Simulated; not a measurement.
# The cost of calculations on C3H6SSi

C3H6SSi (SMILES [SiH3]C1C=CS1) has 11 atoms, and is taken here as neutral and with spin multiplicity 1. A run at the CCSD(T)/def2-TZVPP level (261 basis functions) took 2.5 min, on 4 threads of an Arm Neoverse V1. Every run below took under five minutes.

Neighbour distances include: C–S 1.76 to 1.85 Å, Si–C 1.88 Å, C–C 1.34 to 1.50 Å, Si–H 1.48 to 1.49 Å. Single points, computed with an electronic-structure code. Hardware for each run: 4 threads of an Arm Neoverse V1.

| Method | Basis | Energy (hartree) | Correlation energy (hartree) | HOMO–LUMO gap (eV) | Dipole (D) | Wall time | Notes |
| --- | --- | --- | --- | --- | --- | --- | --- |
| LDA | def2-TZVPP (261 functions) | −801.99074 | – | 3.94 | – | 1.7 s |  |
| BLYP-D4 | def2-TZVPP (261 functions) | −805.57915 | – | 3.95 | – | 2.5 s |  |
| B97M-V | def2-TZVPP (261 functions) | −805.45235 | – | 4.47 | – | 10 s |  |
| r²SCAN-D4 | def2-TZVPP (261 functions) | −805.49810 | – | 4.41 | 1.19 | 5.5 s | also forces |
| HSE06-D4 | def2-TZVPP (261 functions) | −805.20488 | – | 5.29 | – | 3.9 s |  |
| PBE0-D4 | def2-TZVPP (261 functions) | −805.22646 | – | 6.07 | – | 3.6 s |  |
| r²SCANh-D4 | def2-TZVPP (261 functions) | −805.48960 | – | 5.18 | – | 6.0 s |  |
| B2PLYP | def2-TZVPP (261 functions) | −805.26430 | – | – | – | 6.5 s | 13 frozen orbitals |
| MP2 | def2-QZVPP (491 functions) | −804.43307 | −0.84207 | – | – | 30 s | 13 frozen orbitals |
| RPA@PBE | def2-TZVPP (261 functions) | −804.83586 | −1.33082 | – | – | 5.5 s | 13 frozen orbitals |
| CCSD(T) | def2-TZVPP (261 functions) | −804.44141 | −0.87575 | – | – | 2.5 min | 13 frozen orbitals |

With matching settings and hardware, B2PLYP/def2-TZVPP took about 3.9 times as long as LDA/def2-TZVPP, RPA@PBE/def2-TZVPP about 3.3 times and CCSD(T)/def2-TZVPP about 89 times. No ratio to LDA/def2-TZVPP is drawn for r²SCAN-D4/def2-TZVPP or MP2/def2-QZVPP, since the runs differ in settings.

Each time is the wall time of a single run on a shared host, where other jobs can slow it. The program was a development build of December 2026, and later builds may differ in speed. Unless noted, its times include a search for a lower state from other starts. Results belong to these settings; their convergence is not shown here.
